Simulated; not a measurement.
# How long does MP2 take for C3H9S3Tb?

C3H9S3Tb has 16 atoms, and is taken here as neutral and with spin multiplicity 7, which need not be its ground state. A run at the MP2/def2-SVP level (219 basis functions) finished in 42 s, on 4 threads of an Intel Xeon 6975P-C (Granite Rapids), building on an earlier run.

Neighbour distances include: Tb–S 2.53 to 2.56 Å, Tb–C 2.84 to 3.27 Å, C–S 1.83 to 1.84 Å, Tb–H 2.37 to 2.61 Å. Single points, run with an electronic-structure code. Settings: unrestricted; no search from other starts; core potential. Each one ran with 4 threads of an Intel Xeon 6975P-C (Granite Rapids).
- PBE-D4 (def2-SVP, 219 functions; started from an earlier run): 18 s; energy −2136.92918 hartree
- r²SCAN-D4 (def2-TZVP, 351 functions; started from an earlier run): 87 s; energy −2137.77301 hartree
- B3LYP-D3(BJ)-ATM (def2-SVP, 219 functions): 4.8 min; energy −2137.66597 hartree
- PBE0-D4 (def2-SVP, 219 functions; started from an earlier run): 42 s; energy −2136.90899 hartree
- MP2 (def2-SVP, 219 functions; 22 frozen orbitals; started from an earlier run): 42 s; energy −2133.97876 hartree, correlation energy −1.72383 hartree

No ratio to PBE-D4/def2-SVP is drawn for the higher levels, because of different settings or a start from an earlier run.

The MP2/def2-SVP run was launched with `dft run in.yaml --threads 4 --pin off --events-out ev --progress --plain --max-ram 6963MiB`.

Each time is the wall time of a single run on a host shared with other jobs, which makes it rough. The program was a development build of December 2026, and later builds may differ in speed. The results hold for the settings shown, and need not be converged.
